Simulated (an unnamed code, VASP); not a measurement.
# How long does r²SCAN take for BeSnBr6?

The system is a crystal of composition BeSnBr6. A relaxation of cell and atoms at the r²SCAN+rVV10 level (8 atoms, 6×6×6 k mesh) needed 4.2 min in the unnamed code, on 4 threads of an Intel Xeon at 2.5 GHz (Skylake/Cascade Lake).

Starting cell: 8 atoms, space group R-3, edges of 6.397, 6.397 and 6.822 Å, angles of 62°, 90° and 60°, 25.41 Å³ per atom. Relaxation of cell and atoms, computed with the unnamed code. Settings: plane waves to 500 eV with PAW; a 6×6×6 k mesh; no spin polarisation. r²SCAN+rVV10 took 4.2 min on 4 threads of an Intel Xeon at 2.5 GHz (Skylake/Cascade Lake). Result: relaxed volume 25.52 Å³/atom, gap 1.33 eV.

The cell is the same as at the start above. Single point with forces and stress, run with VASP 6.6.1. Settings: plane waves to 600 eV with PAW (Be, Br, Sn_d); a 4×4×4 k mesh; no spin polarisation; PBEsol. Result: gap 0.93 eV, pressure 0.0 GPa, largest force 0.007 eV/Å.

The r²SCAN+rVV10 run was launched with `dft run input.yaml --threads 4 --pin off --max-ram 4608MiB --backend cpu --events-out ev --progress --plain --runs-dir out`.

Each time is the wall time of a single run on a host shared with other jobs, which makes it rough. The unnamed code was a development build of December 2026, and later builds may differ in speed. Gaps are read on the k mesh, which can miss the band edges. The results hold for the settings shown, and need not be converged.
